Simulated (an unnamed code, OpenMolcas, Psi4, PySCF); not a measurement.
# CO2: results and run times by method

CO2 (SMILES O=C=O) has 3 atoms, and is taken here as neutral and with spin multiplicity 3, which need not be its ground state. A run at the CCSD(T)/cc-pVTZ level (90 basis functions) took 37 s in the unnamed code, on 1 thread of an Arm Neoverse V2.

Neighbour distances: C–O 1.16 Å. Single points, computed with the unnamed code. Settings: unrestricted.

| Method | Basis | Energy (hartree) | Correlation energy (hartree) | Wall time | Hardware | Notes |
| --- | --- | --- | --- | --- | --- | --- |
| BLYP | cc-pVTZ (90 functions) | −188.35116 | – | 43 s | 1 thread, Arm Neoverse V2 |  |
| SVWN5 | cc-pVTZ (90 functions) | −186.96233 | – | 35 s | 1 thread, Arm Neoverse V2 |  |
| r²SCAN | cc-pVTZ (90 functions) | −188.27666 | – | 1.7 min | 1 thread, Arm Neoverse V2 |  |
| HF | cc-pVTZ (90 functions) | −187.42998 | – | 16 s | 1 thread, Arm Neoverse V2 |  |
| B3LYP | cc-pVTZ (90 functions) | −188.36688 | – | 77 s | 1 thread, Arm Neoverse V2 |  |
| HSE06 | cc-pVTZ (90 functions) | −188.15465 | – | 88 s | 1 thread, Arm Neoverse V2 |  |
| PBE0 | cc-pVTZ (90 functions) | −188.16290 | – | 74 s | 1 thread, Arm Neoverse V2 |  |
| B2PLYP | cc-pVTZ (90 functions) | −188.23505 | – | 1.9 min | 1 thread, Arm Neoverse V2 | 3 frozen orbitals |
| MP2 | cc-pVTZ (90 functions) | −187.97097 | −0.54098 | 22 s | 1 thread, Arm Neoverse V2 | 3 frozen orbitals |
| RPA@PBE | cc-pVTZ (90 functions) | −188.26029 | −0.87332 | 1.9 min | 1 thread, Arm Neoverse V2 | 3 frozen orbitals |
| CCSD(T) | cc-pVTZ (90 functions) | −188.01325 | −0.58326 | 37 s | 1 thread, Arm Neoverse V2 | 3 frozen orbitals |
| full CI | STO-3G (15 functions) | −185.00094 | – | 1.7 s | 1 thread, Intel Xeon Platinum 8488C (Sapphire Rapids) | 3 frozen orbitals |

No ratio to BLYP/cc-pVTZ is drawn for the higher levels, because of different hardware or settings or searches for a lower state. MP2/cc-pVTZ gives 93 % of the correlation energy of CCSD(T)/cc-pVTZ.

The geometry is the same as above. Single points, computed with PySCF 2.14.0. Settings: STO-3G (15 functions); unrestricted.

| Method | Energy (hartree) | Correlation energy (hartree) | Notes |
| --- | --- | --- | --- |
| PBE | −185.52091 | – |  |
| r²SCAN | −185.65375 | – |  |
| HF | −184.85184 | – |  |
| B3LYP | −185.69973 | – |  |
| B2PLYP | −185.46697 | – | 3 frozen orbitals |
| MP2 | −184.95536 | −0.10352 | 3 frozen orbitals |
| CISD | −184.98039 | −0.12855 | 3 frozen orbitals |
| CCSD(T) | −184.99137 | −0.13952 | 3 frozen orbitals |
| CCSDT | −184.99919 | −0.14735 | 3 frozen orbitals |

No ratio to PBE is drawn for the higher levels, because of a very short run. CCSDT lies 7.82 millihartree below CCSD(T).

The geometry is the same as above. Single points, run with Psi4 1.11. Settings: cc-pVTZ (90 functions); unrestricted. Each run used 1 thread of an Intel Xeon at 2.5 GHz (Skylake/Cascade Lake).

| Method | Energy (hartree) | Correlation energy (hartree) | Notes |
| --- | --- | --- | --- |
| BLYP | −188.35116 | – |  |
| r²SCAN | −188.27666 | – |  |
| HF | −187.42998 | – |  |
| ωB97M-V | −188.30851 | – |  |
| B2PLYP | −188.23506 | – | 3 frozen orbitals; density fitting for correlation |
| MP2 | −187.97097 | −0.54098 | 3 frozen orbitals |
| MP3 | −187.98023 | −0.55025 | 3 frozen orbitals |
| CCSD(T) | −188.01325 | −0.58326 | 3 frozen orbitals |

MP2 gives 93 % of the correlation energy of CCSD(T).

The geometry is the same as above. Single points, computed with OpenMolcas 26.06. Settings: cc-pVTZ (90 functions); unrestricted. Each one ran with 1 thread of an Arm Neoverse V2.

| Method | Energy (hartree) |
| --- | --- |
| PBE | −188.17394 |
| r²SCAN | −188.27666 |
| HF | −187.42998 |
| B3LYP | −188.36688 |

The CCSD(T)/cc-pVTZ (unnamed code) run was launched with `dft run job.yaml --threads 1 --pin off --max-ram 3480MiB --events-out events.jsonl --progress --plain --runs-dir runs`.

Each time is the wall time of a single run on a shared host, where other jobs can slow it. The unnamed code was a development build of December 2026, and later builds may differ in speed. Unless noted, its times include a search for a lower state from other starts. The results hold for the settings shown, and need not be converged.
